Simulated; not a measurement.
# BSiH2OICl: results and run times by method

BSiH2OICl (SMILES Cl[SiH]I.[BH][O]) has 7 atoms, and is taken here as neutral and with spin multiplicity 2. A run at the r²SCAN-D4/def2-SVP level (100 basis functions) needed 3.9 s, on 2 threads of an Arm Neoverse V1.

Neighbour distances include: Si–I 2.48 Å, Si–Cl 2.02 Å, B–O 1.19 Å, Si–H 1.45 Å. No bond of normal length joins BHO and SiHICl, which come within 2.67 Å. Single points, computed with an electronic-structure code. Settings: unrestricted. Hardware for each run: 2 threads of an Arm Neoverse V1.
- r²SCAN-D4 (def2-SVP, 100 functions; no search from other starts; core potential): 3.9 s; energy −1148.43588 hartree
- HF (STO-3G, 57 functions): 1.0 s; energy −7690.33777 hartree

No cost ratio is given, since the runs differ in settings.

The r²SCAN-D4/def2-SVP run was launched with `dft run input.yaml --threads 2 --pin off --max-ram 4350MiB --events-out events.jsonl --progress --plain --runs-dir runs`.

Each time is the wall time of a single run on a shared host, where other jobs can slow it. The program was a development build of December 2026, and later builds may differ in speed. Unless noted, its times include a search for a lower state from other starts. Results belong to these settings; their convergence is not shown here.
